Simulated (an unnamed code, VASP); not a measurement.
Timings for VH3: PBE and r²SCAN

The system is a crystal of composition VH3. A run at the r²SCAN level (4 atoms, 12×12×10 k mesh) finished in 2.2 min in VASP, with 1 MPI rank on an Intel Xeon Platinum 8375C (Ice Lake).

Starting cell: 4 atoms, space group P-3m1, edges of 2.799, 2.799 and 3.669 Å, angles of 90°, 90° and 120°, 6.22 Å³ per atom. Relaxation of cell and atoms, run with the unnamed code. Settings: plane waves to 420 eV with PAW; a 12×12×10 k mesh; no spin polarisation; PBE. Result: relaxed volume 6.25 Å³/atom, no gap.

Another cell: 4 atoms, space group P-3m1, edges of 2.811, 2.811 and 3.652 Å, angles of 90°, 90° and 120°, 6.25 Å³ per atom. Single point with forces and stress, run with VASP 6.6.1. Settings: plane waves to 550 eV with PAW (H, V_sv); a 12×12×10 k mesh; no spin polarisation. r²SCAN took 2.2 min with 1 MPI rank on an Intel Xeon Platinum 8375C (Ice Lake). Result: no gap, pressure −2.0 GPa, largest force 0.110 eV/Å.

The time of r²SCAN includes a first step with PBE, which took 29 s.

Each step of the r²SCAN run was launched with:
    mpirun -np 1 vasp_std > vasp.out

Times are wall-clock times, each measured once on a shared host, where other jobs can slow it. The results hold for the settings shown, and need not be converged.
